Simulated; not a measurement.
The cost of calculations on In5P5

In5P5 has 10 atoms, and is taken here with a charge of −1 and with spin multiplicity 2. A run at the PBE0-D4/def2-SVP level (220 basis functions) needed 34 s, on 4 threads of an Arm Neoverse V2. Every run below took under a minute.

Neighbour distances: In–In 3.25 Å, In–P 2.69 to 3.02 Å, P–P 2.19 to 2.21 Å. Single points, run with an electronic-structure code. Settings: def2-SVP (220 functions); unrestricted; no search from other starts; core potential. Each one ran with 4 threads of an Arm Neoverse V2.

Method   Energy (hartree)  Wall time  Notes
BLYP-D4  −2657.10728       16 s       started from an earlier run
PBE-D4   −2656.55193       17 s       started from an earlier run
PBE0-D4  −2656.64999       34 s

No ratio to PBE-D4 is drawn for PBE0-D4, since the runs differ in settings. The highest filled level lies above zero in at least one run, where the extra charge is then held only by the finite basis.

The PBE0-D4 run was launched with:
    dft run in.yaml --threads 4 --pin off --events-out ev --progress --plain --max-ram 6963MiB

Times are wall-clock times, each measured once on a host shared with other jobs, which makes it rough. The times of the program are those of a development build of December 2026. Results belong to these settings; their convergence is not shown here.
